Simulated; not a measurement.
How long does r²SCAN take for NbNO?

The system is a crystal of composition NbNO. A run at the r²SCAN level (12 atoms, 4×4×4 k mesh) took 45 s, on 1 thread of an Arm Neoverse V1. Every run below took under five minutes.

Starting cell: 12 atoms, space group P2_1/c, edges of 4.970, 5.033 and 5.193 Å, angles of 90°, 100.2° and 90°, 10.65 Å³ per atom. Relaxation of cell and atoms, computed with an electronic-structure code. Settings: plane waves to 420 eV with PAW; a 4×4×4 k mesh; no spin polarisation. PBE took 4.6 min on 1 thread of an Arm Neoverse N1. Result: relaxed volume 10.87 Å³/atom, gap 1.64 eV.

Cell: 12 atoms, space group P2_1/c, edges of 4.970, 5.033 and 5.193 Å, angles of 90°, 100.2° and 90°, 10.65 Å³ per atom. Single point with forces, stress, populations and field gradients, computed with an electronic-structure code. Settings: plane waves to 500 eV with PAW; a 4×4×4 k mesh; no spin polarisation. r²SCAN took 45 s on 1 thread of an Arm Neoverse V1. Result: gap 1.93 eV, pressure 1.1 GPa, largest force 0.159 eV/Å.

The r²SCAN run was launched with:
    dft run input.yaml --threads 1 --pin off --max-ram 2560MiB --backend cpu --events-out ev --progress --plain --runs-dir out

Each time is the wall time of a single run on a shared host, where other jobs can slow it. The times of the program are those of a development build of December 2026. Gaps are read on the k mesh, which can miss the band edges. The results hold for the settings shown, and need not be converged.
